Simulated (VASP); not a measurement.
Tl2CO5 at 2 levels of theory: results, times and hardware

The system is a crystal of composition Tl2CO5. A run at the r²SCAN level (8 atoms, 9×9×5 k mesh) needed 36 min in VASP, with 1 MPI rank on an Intel Xeon.

Cell: 8 atoms, space group Imm2, edges of 4.536, 3.747 and 7.638 Å, angles of 75.8°, 72.7° and 90°, 14.98 Å³ per atom. Single point with forces and stress, computed with VASP 6.6.1. Settings: plane waves to 600 eV with PAW (C, O, Tl_d); a 5×5×5 k mesh; no spin polarisation. PBE took 2.0 min with 1 MPI rank on an AMD EPYC (Zen 5). Result: no gap, pressure 0.3 GPa, largest force 0.307 eV/Å.

Another cell: 8 atoms, space group Imm2, edges of 3.797, 3.800 and 7.239 Å, angles of 74.8°, 74.8° and 90°, 12.13 Å³ per atom. Single point with forces and stress, computed with VASP 6.6.1. Settings: plane waves to 660 eV with PAW (C, O, Tl_d); a 9×9×5 k mesh; no spin polarisation; symmetry off. r²SCAN took 36 min with 1 MPI rank on an Intel Xeon. Result: no gap, pressure 25.8 GPa, largest force 11.216 eV/Å.

The forces show that the atoms are well away from equilibrium. The time of r²SCAN includes a first step with PBE, which took 11 min.

Each step of the r²SCAN run was launched with:
    mpirun -np 1 vasp_std > vasp.out

Each time is the wall time of a single run on a host shared with other jobs, which makes it rough. The results hold for the settings shown, and need not be converged.
